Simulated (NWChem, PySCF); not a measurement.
# The cost of calculations on C2H3NOS

C2H3NOS (SMILES N#CC[SH]=O) has 8 atoms, and is taken here as neutral and with spin multiplicity 1. A run at the B97/def2-SVP level (89 basis functions) needed 13 s in NWChem, on 1 thread of an Intel Xeon Platinum 8559C (Emerald Rapids).

Neighbour distances include: S–O 1.45 Å, C–S 1.90 Å, C–N 1.14 Å, C–C 1.42 Å. Single point with forces, computed with NWChem 7.3.0. Settings: def2-SVP (89 functions). B97 took 13 s on 1 thread of an Intel Xeon Platinum 8559C (Emerald Rapids). Result: energy −605.68170 hartree, HOMO–LUMO gap 6.33 eV, dipole 0.94 D.

The geometry is the same as above. Single point, computed with PySCF 2.14.0. Settings: 6-31G* (80 functions), PBE. Result: energy −605.65770 hartree, HOMO–LUMO gap 4.53 eV, dipole 1.17 D.

The B97/def2-SVP run was launched with `nwchem mol.nw > mol.out`.

Times are wall-clock times, each measured once on a shared host, where other jobs can slow it. The results hold for the settings shown, and need not be converged.
